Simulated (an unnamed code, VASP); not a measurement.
# Sr2FeO4 at 3 levels of theory: results, times and hardware

The system is a crystal of composition Sr2FeO4.

Cell: 7 atoms, space group I4/mmm, edges of 6.773 Å, angles of 146.8°, 146.8° and 47.6°, 13.24 Å³ per atom. Single points with forces, stress, bands on a path, DOS, Bader charges, populations and fields on a grid, run with the unnamed code. Settings: plane waves to 420 eV with PAW; a 14×14×14 k mesh; spin-polarised. Each run used 1 thread of an Intel Xeon Gold 6455B (Sapphire Rapids).

| Method | Gap (eV) | Pressure (GPa) | Largest force (eV/Å) | Net moment (μB) | Wall time | Notes |
| --- | --- | --- | --- | --- | --- | --- |
| LDA | none | −10.7 | 0.384 | 3.31 | 4.3 min |  |
| PBE | none | 0.0 | 0.001 | 3.37 | 3.5 min | started from an earlier run |

No ratio is drawn from the two times, since the runs differ in settings.

Another cell: 7 atoms, space group I4/mmm, edges of 3.782, 3.782 and 6.747 Å, angles of 73.7°, 73.7° and 90°, 12.66 Å³ per atom. Single point with forces, stress and fields on a grid, computed with VASP 6.6.1. Settings: plane waves to 660 eV with PAW (Fe, O, Sr_sv); a 5×5×5 k mesh; no spin polarisation; r²SCAN with 1 MPI rank on an Intel Xeon Platinum 8481C (Sapphire Rapids). Result: no gap, pressure −2.0 GPa, largest force 0.213 eV/Å.

r²SCAN includes a first step with PBE.

Each step of the r²SCAN run was launched with `mpirun -np 1 vasp_std > vasp.out`.

Times are wall-clock times, each measured once on a host shared with other jobs, which makes it rough. The times of the unnamed code are those of a development build of December 2026. With spin, its times can include a search for a lower state. Results belong to these settings; their convergence is not shown here.
